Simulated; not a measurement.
Zr7AsHO16: results and run times by method

The system is a supercell of composition Zr7AsHO16. A run at the r²SCANh level (25 atoms, 1×1×1 shifted k mesh) needed 17 s, on 8 threads of an Arm Neoverse V2. Every run below took under a minute.

Cell: 25 atoms, edges of 7.358 Å, angles of 121°, 121° and 88.2°, 11.08 Å³ per atom. Single points with forces, computed with an electronic-structure code. Settings: a 1×1×1 shifted k mesh; no spin polarisation. Hardware for each run: 8 threads of an Arm Neoverse V2.

Method   Basis                         Gap (eV)  Largest force (eV/Å)  Wall time
PBE      PAW (an earlier set), 420 eV  2.66      4.657                 1.5 s
r²SCANh  PAW (an earlier set), 500 eV  3.68      5.014                 17 s

No ratio is drawn from the two times, since the runs differ in settings. At one k point in this cell, the results of r²SCANh may be off. The forces show that the atoms are well away from equilibrium.

The r²SCANh run was launched with:
    dft run input.yaml --threads 8 --pin off --max-ram 18841MiB --backend cpu --events-out ev --progress --plain --runs-dir out

Each time is the wall time of a single run on a shared host, where other jobs can slow it. The times of the program are those of a development build of December 2026. Gaps lie between the cell's highest filled and lowest empty level on the k mesh. The 1×1×1 mesh is coarse, and a denser one would cost more. Results belong to these settings; their convergence is not shown here.
